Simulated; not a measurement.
# Timings for B2H2F: r²SCAN, CCSD(T) and more

B2H2F (SMILES B=[BH-]F) has 5 atoms, and is taken here with a charge of −1 and with spin multiplicity 1. A run at the CCSD(T)/def2-TZVPPD level (148 basis functions) took 12 s, on 2 threads of an Arm Neoverse V1. Every run below took under a minute.

Neighbour distances: B–F 1.40 Å, B–B 1.54 Å, B–H 1.19 to 1.24 Å. Single points, computed with an electronic-structure code. Each run used 2 threads of an Arm Neoverse V1.
- PBE0 (def2-TZVPD, 132 functions; also forces): 1.4 s; energy −150.61002 hartree, HOMO–LUMO gap 2.59 eV
- CCSD(T) (def2-TZVPPD, 148 functions; 3 frozen orbitals): 12 s; energy −150.49237 hartree, correlation energy −0.50709 hartree

No cost ratio is given, since the runs differ in settings. The highest filled level lies above zero in at least one run, where the extra charge is then held only by the finite basis.

Another geometry was used too. Neighbour distances: B–F 1.49 Å, B–B 1.49 Å, B–H 1.20 to 1.24 Å. Single point, run with an electronic-structure code. Settings: def2-SVPD (79 functions); no search from other starts. r²SCAN-D4 took 0.86 s on 2 threads of an Arm Neoverse V1. Result: energy −150.51937 hartree.

The CCSD(T)/def2-TZVPPD run was launched with `dft run input.yaml --threads 2 --pin off --max-ram 4350MiB --events-out events.jsonl --progress --plain --runs-dir runs`.

Times are wall-clock times, each measured once on a shared host, where other jobs can slow it. The times of the program are those of a development build of December 2026. Unless noted, its times include a search for a lower state from other starts. The results hold for the settings shown, and need not be converged.
